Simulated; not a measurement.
# C5H7BrF2 at 2 levels of theory: results, times and hardware

C5H7BrF2 (SMILES FCC1CC1C(F)Br) has 15 atoms, and is taken here as neutral and with spin multiplicity 1. A run at the r²SCAN-D4/def2-SVP level (165 basis functions) took 2.1 s, on 4 threads of an Arm Neoverse V2. Every run below took under ten seconds.

Neighbour distances: C–Br 1.98 Å, C–F 1.35 to 1.37 Å, C–C 1.50 to 1.51 Å, C–H 1.08 to 1.10 Å. Single points, run with an electronic-structure code. Each run used 4 threads of an Arm Neoverse V2.

| Method | Basis | Energy (hartree) | Wall time | Notes |
| --- | --- | --- | --- | --- |
| r²SCAN-D4 | def2-SVP (165 functions) | −2967.73679 | 2.1 s | no search from other starts |
| HF | STO-3G (60 functions) | −2931.81540 | 0.24 s |  |

No cost ratio is given, since the runs differ in settings.

The r²SCAN-D4/def2-SVP run was launched with `dft run input.yaml --threads 4 --pin off --max-ram 7830MiB --events-out events.jsonl --progress --plain --runs-dir runs`.

Times are wall-clock times, each measured once on a shared host, where other jobs can slow it. The times of the program are those of a development build of December 2026. Unless noted, its times include a search for a lower state from other starts. Results belong to these settings; their convergence is not shown here.
